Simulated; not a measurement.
# Na6Sb: results and run times by method

Na6Sb has 7 atoms, and is taken here with a charge of +1 and with spin multiplicity 1. A run at the CCSD(T)/def2-SVP level (116 basis functions) needed 27 s, on 4 threads of an Intel Xeon 6975P-C (Granite Rapids), building on an earlier run. Every run below took under a minute.

Neighbour distances: Na–Sb 3.01 to 3.06 Å, Na–Na 3.39 to 3.52 Å. Single points, run with an electronic-structure code. Settings: no search from other starts; core potential. Each run used 4 threads of an Intel Xeon 6975P-C (Granite Rapids).
- PBE-D4 (def2-TZVP, 242 functions; started from an earlier run): 3.6 s; energy −1213.30468 hartree, HOMO–LUMO gap 0.91 eV
- PBE0-D4 (def2-TZVP, 242 functions): 6.0 s; energy −1213.39663 hartree, HOMO–LUMO gap 1.63 eV
- CCSD(T) (def2-SVP, 116 functions; 10 frozen orbitals; started from an earlier run): 27 s; energy −1210.21902 hartree, correlation energy −0.21949 hartree

No ratio to PBE-D4/def2-TZVP is drawn for PBE0-D4/def2-TZVP or CCSD(T)/def2-SVP, since the runs differ in settings.

The CCSD(T)/def2-SVP run was launched with `dft run in.yaml --threads 4 --pin off --events-out ev --progress --plain --max-ram 8704MiB`.

Times are wall-clock times, each measured once on a shared host, where other jobs can slow it. The program was a development build of December 2026, and later builds may differ in speed. The results hold for the settings shown, and need not be converged.
